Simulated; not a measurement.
MgSnOBrF: results and run times by method

MgSnOBrF has 5 atoms, and is taken here as neutral and with spin multiplicity 1. A run at the CCSD(T)/def2-SVP level (104 basis functions) needed 18 s, on 2 threads of an Arm Neoverse V2. Every run below took under a minute.

Neighbour distances include: Mg–Sn 3.02 Å, Sn–F 2.20 Å, Sn–O 1.96 Å, Mg–Br 2.38 Å. Single points, computed with an electronic-structure code. Settings: core potential. Each one ran with 2 threads of an Arm Neoverse V2.

Method   Basis                       Energy (hartree)  Correlation energy (hartree)  HOMO–LUMO gap (eV)  Dipole (D)  Wall time  Notes
PBE0     def2-TZVPD (228 functions)  −3163.33678       –                             4.40                7.21        10 s       also forces
MP2      def2-TZVPP (192 functions)  −3161.25175       −1.27165                      –                   –           4.8 s      16 frozen orbitals
CCSD(T)  def2-SVP (104 functions)    −3160.13176       −0.76523                      –                   –           18 s       16 frozen orbitals

No ratio to PBE0/def2-TZVPD is drawn for MP2/def2-TZVPP or CCSD(T)/def2-SVP, since the runs differ in settings.

Another geometry was used too. Neighbour distances include: Mg–Sn 2.97 Å, Sn–F 2.37 Å, Sn–O 1.87 Å, Mg–Br 2.29 Å. Single point, run with an electronic-structure code. Settings: def2-SVP (104 functions); no search from other starts; core potential. r²SCAN-D4 took 2.1 s on 2 threads of an Arm Neoverse V2. Result: energy −3163.25825 hartree.

The CCSD(T)/def2-SVP run was launched with:
    dft run input.yaml --threads 2 --pin off --max-ram 4350MiB --events-out events.jsonl --progress --plain --runs-dir runs

Times are wall-clock times, each measured once on a host shared with other jobs, which makes it rough. The program was a development build of December 2026, and later builds may differ in speed. Unless noted, its times include a search for a lower state from other starts. The results hold for the settings shown, and need not be converged.
